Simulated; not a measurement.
# C5H7N: results and run times by method

C5H7N (SMILES Cc1ccc[nH]1) has 13 atoms, and is taken here as neutral and with spin multiplicity 3, which need not be its ground state. A run at the B3LYP-D4/def2-TZVP level (228 basis functions) took 18 s, on 4 threads of an Intel Xeon at 2.5 GHz (Skylake/Cascade Lake). Every run below took under a minute.

Neighbour distances: C–N 1.37 Å, C–C 1.37 to 1.49 Å, N–H 1.00 Å, C–H 1.08 to 1.09 Å. Single point with forces, run with an electronic-structure code. Settings: def2-TZVP (228 functions); unrestricted. B3LYP-D4 took 18 s on 4 threads of an Intel Xeon at 2.5 GHz (Skylake/Cascade Lake). Result: energy −249.44537 hartree, dipole 1.22 D.

Another geometry was used too. Neighbour distances: C–N 1.36 Å, C–C 1.37 to 1.49 Å, N–H 1.01 Å, C–H 1.07 to 1.09 Å. Single point, run with an electronic-structure code. Settings: def2-SVP (119 functions); unrestricted; no search from other starts. r²SCAN-D4 took 3.3 s on 4 threads of an Arm Neoverse V2. Result: energy −249.00202 hartree.

The B3LYP-D4/def2-TZVP run was launched with `dft run input.yaml --threads 4 --pin off --max-ram 11264MiB --backend cpu --events-out ev --progress --plain --runs-dir out`.

Each time is the wall time of a single run on a shared host, where other jobs can slow it. The times of the program are those of a development build of December 2026. Unless noted, its times include a search for a lower state from other starts. The results hold for the settings shown, and need not be converged.
